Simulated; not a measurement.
What LDA and r²SCAN cost for CsPH2O4

The system is a crystal of composition CsPH2O4. A relaxation of cell and atoms at the r²SCAN level (16 atoms, 4×4×4 k mesh) needed 52 s, on 8 threads of an Intel Xeon Platinum 8375C (Ice Lake). Every run below took under a minute.

Starting cell: 16 atoms, space group P2_1/m, edges of 4.880, 6.383 and 7.912 Å, angles of 90°, 107.7° and 90°, 14.67 Å³ per atom. Relaxations of cell and atoms, computed with an electronic-structure code. Settings: a 4×4×4 k mesh; no spin polarisation.

Method  Basis        Relaxed volume (Å³/atom)  Gap (eV)  Wall time  Hardware
LDA     PAW, 420 eV  13.60                     5.38      34 s       8 threads, Arm Neoverse V2
PBEsol  PAW, 420 eV  14.48                     5.28      37 s       8 threads, Arm Neoverse V2
r²SCAN  PAW, 500 eV  14.50                     5.99      52 s       8 threads, Intel Xeon Platinum 8375C (Ice Lake)

No ratio to LDA is drawn for r²SCAN, since the runs differ in hardware and settings.

The r²SCAN run was launched with:
    dft run input.yaml --threads 8 --pin off --max-ram 22528MiB --backend cpu --events-out ev --progress --plain --runs-dir out

Times are wall-clock times, each measured once on a shared host, where other jobs can slow it. The times of the program are those of a development build of December 2026. Gaps are read on the k mesh, which can miss the band edges. Results belong to these settings; their convergence is not shown here.
